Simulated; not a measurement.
# Ca8Ti7SbO24: results and run times by method

The system is a supercell of composition Ca8Ti7SbO24. A run at the r²SCAN level (40 atoms, 1×1×1 shifted k mesh) finished in 33 s, on 7 threads of an Arm Neoverse V2.

Starting cell: 40 atoms, edges of 7.683 Å, angles of 90°, 11.34 Å³ per atom. Relaxation of the atoms, computed with an electronic-structure code. Further output: populations. Settings: plane waves to 420 eV with PAW; a 1×1×1 shifted k mesh; spin-polarised; symmetry off. PBEsol took 2.5 min on 7 threads of an Arm Neoverse V2. Result: gap 0.41 eV, net moment 1.00 μB.

Cell: 40 atoms, edges of 7.683 Å, angles of 90°, 11.34 Å³ per atom. Its atoms' positions may differ from those above. Single point with forces, populations and analysis of states, run with an electronic-structure code. Settings: plane waves to 500 eV with PAW; a 1×1×1 shifted k mesh; spin-polarised; symmetry off. r²SCAN took 33 s on 7 threads of an Arm Neoverse V2. Result: gap 0.84 eV, largest force 0.283 eV/Å, net moment 1.00 μB.

The r²SCAN run was launched with `dft run in.yaml --threads 7 --pin off --max-ram 13300MiB --runs-dir r --events-out ev --progress --plain`.

Each time is the wall time of a single run on a shared host, where other jobs can slow it. The times of the program are those of a development build of December 2026. With spin, its times can include a search for a lower state. Gaps lie between the cell's highest filled and lowest empty level on the k mesh. The 1×1×1 mesh is coarse, and a denser one would cost more. Results belong to these settings; their convergence is not shown here.
